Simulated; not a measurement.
# Timings for AgCdF3: PBE and r²SCAN

The system is a crystal of composition AgCdF3. A run at the r²SCAN level (5 atoms, 8×6×4 k mesh) finished in 28 s, on 1 thread of an Arm Neoverse V2. Every run below took under five minutes.

Cell: 5 atoms, space group Pmmm, edges of 3.413, 4.270 and 6.605 Å, angles of 90°, 19.25 Å³ per atom. Single points with forces and stress, run with an electronic-structure code. Settings: an 8×6×4 k mesh; no spin polarisation. Each run used 1 thread of an Arm Neoverse V2.

| Method | Basis | Gap (eV) | Pressure (GPa) | Largest force (eV/Å) | Wall time | Notes |
| --- | --- | --- | --- | --- | --- | --- |
| PBE | PAW, 420 eV | 0.87 | 0.0 | 0.001 | 73 s | also bands on a path, DOS, Bader charges, populations and fields on a grid |
| r²SCAN | PAW, 500 eV | 1.35 | −3.0 | 0.093 | 28 s |  |

No cost ratio is given, since the runs differ in settings.

The r²SCAN run was launched with `dft run input.yaml --threads 1 --pin off --max-ram 2560MiB --backend cpu --events-out ev --progress --plain --runs-dir out`.

Times are wall-clock times, each measured once on a shared host, where other jobs can slow it. The times of the program are those of a development build of December 2026. Gaps are read on the k mesh, which can miss the band edges. The results hold for the settings shown, and need not be converged.
